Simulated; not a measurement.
The cost of calculations on S5

S5 has 5 atoms, and is taken here with a charge of −1 and with spin multiplicity 2. A run at the CCSD(T)/def2-SVPD level (135 basis functions) finished in 56 s, on 4 threads of an Arm Neoverse V2, building on an earlier run. Every run below took under a minute.

Neighbour distances: S–S 2.01 to 2.15 Å. Single points, run with an electronic-structure code. Settings: unrestricted; no search from other starts; started from an earlier run. Each one ran with 4 threads of an Arm Neoverse V2.

Method      Basis                       Energy (hartree)  Correlation energy (hartree)  Wall time  Notes
PBE-D4      def2-TZVPD (230 functions)  −1990.31378       –                             6.0 s      also forces
r²SCAN-D4   def2-TZVPD (230 functions)  −1991.00247       –                             14 s
BHLYP-D4    def2-TZVPD (230 functions)  −1991.09722       –                             30 s
PBE0-D4     def2-TZVPD (230 functions)  −1990.43829       –                             13 s
r²SCANh-D4  def2-TZVPD (230 functions)  −1990.98413       –                             18 s
PBE-QIDH    def2-TZVPD (230 functions)  −1989.97339       –                             19 s       25 frozen orbitals
MP2         def2-TZVPD (230 functions)  −1988.60702       −0.85301                      10 s       25 frozen orbitals
CCSD(T)     def2-SVPD (135 functions)   −1987.85110       −0.77912                      56 s       25 frozen orbitals

No ratio to PBE-D4/def2-TZVPD is drawn for the higher levels, since the runs differ in settings.

The CCSD(T)/def2-SVPD run was launched with:
    dft run in.yaml --threads 4 --pin off --events-out ev --progress --plain --max-ram 4787MiB

Each time is the wall time of a single run on a shared host, where other jobs can slow it. The times of the program are those of a development build of December 2026. Results belong to these settings; their convergence is not shown here.
